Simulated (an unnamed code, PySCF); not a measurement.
# Timings for C3H6N2OSi: CCSD(T) and more

C3H6N2OSi (SMILES [SiH3]Oc1cnc[nH]1) has 13 atoms, and is taken here as neutral and with spin multiplicity 1. A run at the CCSD(T)/def2-SVP level (132 basis functions) took 28 s in the unnamed code, on 2 threads of an Intel Xeon at 2.7 GHz.

Neighbour distances include: Si–O 1.63 Å, C–O 1.33 Å, C–N 1.30 to 1.37 Å, C–C 1.37 Å. NMR calculations with field gradients, run with PySCF 2.14.0 (with in-house routines). Settings: density fitting. Hardware for each run: 1 thread of an Arm Neoverse V2.

| Method | Basis | Mean C shielding (ppm) | Mean H shielding (ppm) | HOMO–LUMO gap (eV) | Notes |
| --- | --- | --- | --- | --- | --- |
| B97-D | 6-31++G** (166 functions) | 78.8 | 25.83 | 4.09 | also a triplet excitation |
| PBE0 | pcSseg-1 (156 functions) | 58.1 | 25.60 | 6.17 |  |

Another geometry was used too. Neighbour distances include: Si–O 1.69 Å, C–O 1.35 Å, C–N 1.31 to 1.38 Å, C–C 1.38 Å. Single points, computed with the unnamed code. Hardware for each run: 2 threads of an Intel Xeon at 2.7 GHz.

| Method | Basis | Energy (hartree) | Correlation energy (hartree) | Wall time | Notes |
| --- | --- | --- | --- | --- | --- |
| MP2 | def2-TZVPP (312 functions) | −591.16710 | −1.23086 | 12 s | 11 frozen orbitals |
| CCSD(T) | def2-SVP (132 functions) | −590.55970 | −1.07562 | 28 s | 11 frozen orbitals |

No cost ratio is given, since the runs differ in settings.

Neighbour distances include: Si–O 1.63 Å, C–O 1.33 Å, C–N 1.30 to 1.37 Å, C–C 1.37 Å. Single point, computed with the unnamed code. Settings: def2-SVP (132 functions); no search from other starts. r²SCAN-D4 took 2.1 s on 2 threads of an Intel Xeon at 2.7 GHz. Result: energy −591.64789 hartree.

The CCSD(T)/def2-SVP run was launched with `dft run input.yaml --threads 2 --pin off --max-ram 5220MiB --events-out events.jsonl --progress --plain --runs-dir runs`.

Each time is the wall time of a single run on a shared host, where other jobs can slow it. The unnamed code was a development build of December 2026, and later builds may differ in speed. Unless noted, its times include a search for a lower state from other starts. Results belong to these settings; their convergence is not shown here.
